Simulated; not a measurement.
# LaPtGa3 at 2 levels of theory: results, times and hardware

The system is a periodic cell of composition LaPtGa3. A run at the r²SCAN level (25 atoms, 3×3×3 k mesh) needed 17 s, on 8 threads of an Intel Xeon 6975P-C (Granite Rapids).

Cell: 25 atoms, space group I-4m2, edges of 8.687 Å, angles of 104.4°, 112.1° and 112.1°, 20.07 Å³ per atom. Single point with forces and stress, computed with an electronic-structure code. Settings: plane waves to 420 eV with PAW; a 3×3×3 k mesh; no spin polarisation. PBE took 11 s on 8 threads of an Arm Neoverse V2. Result: no gap, pressure 0.1 GPa, largest force 0.010 eV/Å.

Another cell: 25 atoms, space group I-4m2, edges of 8.623 Å, angles of 104.5°, 112° and 112°, 19.63 Å³ per atom. Single point with forces and stress, computed with an electronic-structure code. Settings: plane waves to 500 eV with PAW; a 3×3×3 k mesh; no spin polarisation. r²SCAN took 17 s on 8 threads of an Intel Xeon 6975P-C (Granite Rapids). Result: no gap, pressure 0.0 GPa, largest force 0.036 eV/Å.

The r²SCAN run was launched with `dft run input.yaml --threads 8 --pin off --max-ram 14336MiB --backend cpu --events-out ev --progress --plain --runs-dir out`.

Times are wall-clock times, each measured once on a shared host, where other jobs can slow it. The program was a development build of December 2026, and later builds may differ in speed. Results belong to these settings; their convergence is not shown here.
